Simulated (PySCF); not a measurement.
# C4H10Si at 2 levels of theory: results, times and hardware

C4H10Si (SMILES C=C[SiH](C)C) has 15 atoms, and is taken here as neutral and with spin multiplicity 1. An NMR calculation at the B3LYP/pcSseg-1 level (142 basis functions) finished in 12 s in PySCF, on 1 thread of an Arm Neoverse V2. Every run below took under a minute.

Neighbour distances: Si–C 1.87 to 1.88 Å, C–C 1.34 Å, Si–H 1.50 Å, C–H 1.10 Å. NMR calculations, computed with PySCF 2.14.0 (with in-house routines). Settings: pcSseg-1 (142 functions); density fitting. Each run used 1 thread of an Arm Neoverse V2.

| Method | Mean C shielding (ppm) | Mean H shielding (ppm) | HOMO–LUMO gap (eV) | Wall time | Notes |
| --- | --- | --- | --- | --- | --- |
| B3LYP | 107.8 | 29.03 | 7.05 | 12 s |  |
| PBE0 | 113.0 | 28.86 | 7.50 | 17 s | also field gradients and fields on a grid |

No cost ratio is given, since the runs differ in settings.

Times are wall-clock times, each measured once on a host shared with other jobs, which makes it rough. Results belong to these settings; their convergence is not shown here.
